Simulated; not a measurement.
# The cost of calculations on CH8AlBOSi

CH8AlBOSi (SMILES [BH2][AlH][O][SiH2]C) has 13 atoms, and is taken here as neutral and with spin multiplicity 1. A run at the CCSD(T)/def2-TZVPP level (289 basis functions) needed 2.1 min, on 4 threads of an Intel Xeon Platinum 8175M (Skylake). Every run below took under five minutes.

Neighbour distances include: Si–O 1.63 Å, Al–O 1.69 Å, Si–C 1.86 Å, Al–B 2.12 Å. Single points, run with an electronic-structure code. Hardware for each run: 4 threads of an Intel Xeon Platinum 8175M (Skylake).

| Method | Basis | Energy (hartree) | Correlation energy (hartree) | HOMO–LUMO gap (eV) | Dipole (D) | Wall time | Notes |
| --- | --- | --- | --- | --- | --- | --- | --- |
| PBE-D4 | def2-TZVPP (289 functions) | −674.56468 | – | 2.71 | 0.51 | 3.7 s | also forces |
| r²SCAN-D4 | def2-TZVPP (289 functions) | −674.90911 | – | 3.34 | 0.51 | 6.0 s | also forces |
| B3LYP-D4 | def2-TZVPP (289 functions) | −675.12158 | – | 4.57 | 0.50 | 6.5 s | also forces |
| PBE0-D4 | def2-TZVPP (289 functions) | −674.63930 | – | 4.95 | – | 3.9 s |  |
| ωB97X-V | def2-TZVPP (289 functions) | −674.92018 | – | 9.52 | – | 10 s |  |
| B2PLYP | def2-TZVPP (289 functions) | −674.69310 | – | – | – | 7.5 s | 13 frozen orbitals |
| MP2 | def2-QZVPP (551 functions) | −673.86330 | −0.76073 | – | – | 28 s | 13 frozen orbitals |
| CCSD(T) | def2-TZVPP (289 functions) | −673.87402 | −0.79534 | – | – | 2.1 min | 13 frozen orbitals |

On like hardware and at like settings, r²SCAN-D4/def2-TZVPP took about 1.6 times as long as PBE-D4/def2-TZVPP, and B3LYP-D4/def2-TZVPP about 1.8 times. No ratio to PBE-D4/def2-TZVPP is drawn for the other higher levels, since the runs differ in settings.

The CCSD(T)/def2-TZVPP run was launched with `dft run in.yaml --threads 4 --pin off --events-out ev --progress --plain --max-ram 10444MiB`.

Each time is the wall time of a single run on a shared host, where other jobs can slow it. The times of the program are those of a development build of December 2026. Unless noted, its times include a search for a lower state from other starts. The results hold for the settings shown, and need not be converged.
